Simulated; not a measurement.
# How long does r²SCAN take for ErZn5?

The system is a crystal of composition ErZn5. A run at the r²SCAN level (12 atoms, 3×2×3 k mesh) finished in 32 s, on 4 threads of an Arm Neoverse V1.

Starting cell: 6 atoms, space group P6/mmm, edges of 5.262, 5.262 and 4.199 Å, angles of 90°, 90° and 120°, 16.79 Å³ per atom. Relaxation of cell and atoms, run with an electronic-structure code. Settings: plane waves to 770 eV with PAW (another set); a 12×12×10 k mesh; no spin polarisation. PBE took 5.3 min on 1 thread of an Arm Neoverse V2. Result: relaxed volume 16.84 Å³/atom, no gap.

Another cell: 12 atoms, space group P6/mmm, edges of 5.388, 9.332 and 4.185 Å, angles of 90°, 17.54 Å³ per atom. Single point with forces, stress and fields on a grid, computed with an electronic-structure code. Settings: plane waves to 500 eV with PAW; a 3×2×3 k mesh; no spin polarisation. r²SCAN took 32 s on 4 threads of an Arm Neoverse V1. Result: no gap, pressure −3.8 GPa, largest force 0.013 eV/Å.

The r²SCAN run was launched with `dft run input.yaml --threads 4 --pin off --max-ram 9216MiB --backend cpu --events-out ev --progress --plain --runs-dir out`.

Each time is the wall time of a single run on a host shared with other jobs, which makes it rough. The program was a development build of December 2026, and later builds may differ in speed. The 3×2×3 mesh is coarse, and a denser one would cost more. Results belong to these settings; their convergence is not shown here.
